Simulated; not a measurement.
# What PBE and r²SCAN cost for LuHCl

The system is a crystal of composition LuHCl. A relaxation of cell and atoms at the r²SCAN level (6 atoms, 12×12×12 k mesh) finished in 34 s, on 8 threads of an Intel Xeon 6975P-C (Granite Rapids).

Starting cell: 6 atoms, space group R-3m, edges of 9.441 Å, angles of 22.2°, 17.57 Å³ per atom. Relaxations of cell and atoms, run with an electronic-structure code. Settings: a 12×12×12 k mesh; no spin polarisation. Each one ran with 8 threads of an Intel Xeon 6975P-C (Granite Rapids).
- PBE (plane waves to 420 eV with PAW): 59 s; relaxed volume 19.15 Å³/atom, no gap
- PBEsol (plane waves to 420 eV with PAW): 34 s; relaxed volume 17.47 Å³/atom, no gap
- r²SCAN (plane waves to 500 eV with PAW; also fields on a grid): 34 s; relaxed volume 17.53 Å³/atom, no gap

No ratio to PBE is drawn for r²SCAN, since the runs differ in settings.

The r²SCAN run was launched with `dft run input.yaml --threads 8 --pin off --max-ram 14336MiB --backend cpu --events-out ev --progress --plain --runs-dir out`.

Each time is the wall time of a single run on a host shared with other jobs, which makes it rough. The times of the program are those of a development build of December 2026. The results hold for the settings shown, and need not be converged.
